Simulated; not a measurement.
What PBEsol and HSE06 cost for Be32Te31

The system is a supercell of composition Be32Te31. A run at the HSE06 level (63 atoms, 1×1×1 shifted k mesh) finished in 20 s, on one NVIDIA GB200 GPU and 8 threads of an Arm Neoverse V2. Every run below took under a minute.

Cell: 63 atoms, edges of 11.209 Å, angles of 90°, 22.36 Å³ per atom. Single point with forces, populations and analysis of states, computed with an electronic-structure code. Settings: plane waves to 420 eV with PAW; a 1×1×1 shifted k mesh; no spin polarisation; symmetry off. HSE06 took 20 s on one NVIDIA GB200 GPU and 8 threads of an Arm Neoverse V2. Result: gap 2.40 eV, largest force 0.020 eV/Å.

Starting cell: 63 atoms, edges of 11.209 Å, angles of 90°, 22.36 Å³ per atom. Its atoms' positions may differ from those above. Relaxation of the atoms, run with an electronic-structure code. Further output: populations. Settings: plane waves to 420 eV with PAW; a 1×1×1 shifted k mesh; no spin polarisation; symmetry off. PBEsol took 4.6 s on one NVIDIA GB200 GPU and 8 threads of an Arm Neoverse V2. Result: gap 1.84 eV.

The HSE06 run was launched with:
    dft run in.yaml --threads 8 --pin off --max-ram 118750MiB --runs-dir r --events-out ev --progress --plain --backend cuda --devices 0, --max-vram 170GiB

Times are wall-clock times, each measured once on a shared host, where other jobs can slow it. Other jobs may have used the GPU too. The program was a development build of December 2026, and later builds may differ in speed. Gaps lie between the cell's highest filled and lowest empty level on the k mesh. Results belong to these settings; their convergence is not shown here.
